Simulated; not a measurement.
# CH4FNSi at 2 levels of theory: results, times and hardware

CH4FNSi (SMILES FC[NH+]=[SiH]) has 8 atoms, and is taken here with a charge of +1 and with spin multiplicity 2. A run at the r²SCAN-D4/def2-SVP level (80 basis functions) finished in 1.1 s, on 2 threads of an Intel Xeon 6975P-C (Granite Rapids). Every run below took under ten seconds.

Neighbour distances include: Si–N 1.68 Å, C–F 1.36 Å, C–N 1.46 Å, Si–H 1.46 Å. Single points, computed with an electronic-structure code. Settings: unrestricted. Each run used 2 threads of an Intel Xeon 6975P-C (Granite Rapids).

| Method | Basis | Energy (hartree) | Wall time | Notes |
| --- | --- | --- | --- | --- |
| r²SCAN-D4 | def2-SVP (80 functions) | −483.89588 | 1.1 s | no search from other starts |
| HF | STO-3G (28 functions) | −476.88634 | 0.10 s |  |

No cost ratio is given, since the runs differ in settings.

The r²SCAN-D4/def2-SVP run was launched with `dft run input.yaml --threads 2 --pin off --max-ram 4350MiB --events-out events.jsonl --progress --plain --runs-dir runs`.

Each time is the wall time of a single run on a host shared with other jobs, which makes it rough. The program was a development build of December 2026, and later builds may differ in speed. Unless noted, its times include a search for a lower state from other starts. The results hold for the settings shown, and need not be converged.
